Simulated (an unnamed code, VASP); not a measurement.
# How long does HSE06 take for Ba2CaOsI6?

The system is a crystal of composition Ba2CaOsI6. A run at the HSE06 level (10 atoms, 4×4×4 k mesh) finished in 22 min in the unnamed code, on 2 threads of an Arm Neoverse V1.

Cell: 10 atoms, space group Fm-3m, edges of 7.952 Å, angles of 60°, 35.55 Å³ per atom. Single point with forces, stress, bands on a path, DOS, Bader charges, populations and fields on a grid, run with the unnamed code. Settings: plane waves to 420 eV with PAW; a 4×4×4 k mesh; no spin polarisation. HSE06 took 22 min on 2 threads of an Arm Neoverse V1. Result: no gap, pressure 2.9 GPa, largest force 0.722 eV/Å.

The forces show that the atoms are well away from equilibrium.

The cell is the same as above. Single point with forces, stress and fields on a grid, run with VASP 6.6.1. Settings: plane waves to 520 eV with PAW (Ba_sv, Ca_sv, I, Os); a 4×4×4 k mesh; no spin polarisation; PBE. Result: no gap, pressure 3.8 GPa, largest force 0.904 eV/Å.

The forces show that the atoms are well away from equilibrium.

The HSE06 run was launched with `dft run input.yaml --threads 2 --pin off --max-ram 5120MiB --backend cpu --events-out ev --progress --plain --runs-dir out`.

Each time is the wall time of a single run on a host shared with other jobs, which makes it rough. The times of the unnamed code are those of a development build of December 2026. The results hold for the settings shown, and need not be converged.
